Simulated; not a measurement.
# Timings for FeGa31N32: PBEsol and HSE06

The system is a supercell of composition FeGa31N32 with a charge of −1 per cell. A run at the HSE06 level (64 atoms, 1×1×1 shifted k mesh) finished in 52 s, on one NVIDIA GB200 GPU and 8 threads of an Arm Neoverse V2.

Cell: 64 atoms, edges of 8.996 Å, angles of 90°, 11.38 Å³ per atom. Single point with forces, populations and analysis of states, run with an electronic-structure code. Settings: plane waves to 420 eV with PAW; a 1×1×1 shifted k mesh; no spin polarisation; symmetry off. HSE06 took 52 s on one NVIDIA GB200 GPU and 8 threads of an Arm Neoverse V2. Result: gap 1.66 eV, largest force 1.581 eV/Å.

The forces show that the atoms are well away from equilibrium.

Starting cell: 64 atoms, edges of 8.996 Å, angles of 90°, 11.38 Å³ per atom. Its atoms' positions may differ from those above. Relaxation of the atoms, computed with an electronic-structure code. Further output: populations. Settings: plane waves to 420 eV with PAW; a 1×1×1 shifted k mesh; spin-polarised; symmetry off. PBEsol took 12 s on one NVIDIA GB300 GPU and 8 threads of an Arm Neoverse V2. Result: no gap, net moment 4.00 μB.

The HSE06 run was launched with `dft run in.yaml --threads 8 --pin off --max-ram 118750MiB --runs-dir r --events-out ev --progress --plain --backend cuda --devices 0, --max-vram 170GiB`.

Times are wall-clock times, each measured once on a host shared with other jobs, which makes it rough. Other jobs may have used the GPU too. The program was a development build of December 2026, and later builds may differ in speed. With spin, its times can include a search for a lower state. Gaps lie between the cell's highest filled and lowest empty level on the k mesh. The 1×1×1 mesh is coarse, and a denser one would cost more. Results belong to these settings; their convergence is not shown here.
